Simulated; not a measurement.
# Timings for CH7AlOSi2: PBE, CCSD(T) and more

CH7AlOSi2 has 12 atoms, and is taken here as neutral and with spin multiplicity 1. A run at the CCSD(T)/def2-TZVPP level (286 basis functions) took 3.3 min, on 4 threads of an Arm Neoverse V1.

Neighbour distances include: Si–Si 2.36 Å, Al–Si 2.44 to 2.84 Å, Al–O 1.69 Å, Si–C 1.89 Å. Single points, run with an electronic-structure code. Each one ran with 4 threads of an Arm Neoverse V1.

| Method | Basis | Energy (hartree) | Correlation energy (hartree) | HOMO–LUMO gap (eV) | Dipole (D) | Wall time | Notes |
| --- | --- | --- | --- | --- | --- | --- | --- |
| PBE-D4 | def2-TZVPP (286 functions) | −938.52070 | – | 3.52 | 1.12 | 3.5 s | also forces |
| r²SCAN-D4 | def2-TZVPP (286 functions) | −938.94855 | – | 3.90 | 1.17 | 7.0 s | also forces |
| PBE0-D4 | def2-TZVPP (286 functions) | −938.60789 | – | 5.26 | – | 4.4 s |  |
| ωB97M-V | def2-TZVPP (286 functions) | −938.97290 | – | 8.90 | 1.20 | 17 s | also forces |
| ωB97X-V | def2-TZVPP (286 functions) | −938.91721 | – | 9.36 | – | 12 s |  |
| B2PLYP | def2-TZVPP (286 functions) | −938.63624 | – | – | – | 8.0 s | 17 frozen orbitals |
| MP2 | def2-QZVPP (534 functions) | −937.53489 | −0.78981 | – | – | 31 s | 17 frozen orbitals |
| CCSD(T) | def2-TZVPP (286 functions) | −937.53657 | −0.82136 | – | – | 3.3 min | 17 frozen orbitals |

At the same numerical settings on the same kind of machine, r²SCAN-D4/def2-TZVPP took about 2.0 times as long as PBE-D4/def2-TZVPP, and ωB97M-V/def2-TZVPP about 4.8 times. No ratio to PBE-D4/def2-TZVPP is drawn for the other higher levels, since the runs differ in settings.

The CCSD(T)/def2-TZVPP run was launched with `dft run in.yaml --threads 4 --pin off --events-out ev --progress --plain --max-ram 10444MiB`.

Times are wall-clock times, each measured once on a shared host, where other jobs can slow it. The times of the program are those of a development build of December 2026. Unless noted, its times include a search for a lower state from other starts. The results hold for the settings shown, and need not be converged.
